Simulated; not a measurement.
The cost of calculations on CH3BOS

CH3BOS has 7 atoms, and is taken here as neutral and with spin multiplicity 1. A run at the CCSD(T)/def2-TZVPP level (177 basis functions) took 41 s, on 2 threads of an Arm Neoverse V2. Every run below took under a minute.

Neighbour distances include: C–S 2.10 Å, B–S 1.77 Å, B–O 1.51 Å, B–C 1.36 Å. Single points, computed with an electronic-structure code. Settings: def2-TZVPP (177 functions). Each one ran with 2 threads of an Arm Neoverse V2.

Method     Energy (hartree)  Correlation energy (hartree)  HOMO–LUMO gap (eV)  Wall time  Notes
PBE-D4     −537.80242        –                             –                   2.1 s
r²SCAN-D4  −538.03176        –                             –                   3.8 s
B3LYP-D4   −538.16564        –                             –                   2.5 s
PBE0-D4    −537.83661        –                             2.84                2.5 s
ωB97M-V    −538.06172        –                             –                   8.5 s
CCSD(T)    −537.37832        −0.74330                      –                   41 s       8 frozen orbitals

With matching settings and hardware, r²SCAN-D4 took about 1.8 times as long as PBE-D4, ωB97M-V about 4.0 times and CCSD(T) about 19 times.

The CCSD(T) run was launched with:
    dft run in.yaml --threads 2 --pin off --events-out ev --progress --plain --max-ram 4352MiB

Each time is the wall time of a single run on a host shared with other jobs, which makes it rough. The times of the program are those of a development build of December 2026. Unless noted, its times include a search for a lower state from other starts. Results belong to these settings; their convergence is not shown here.
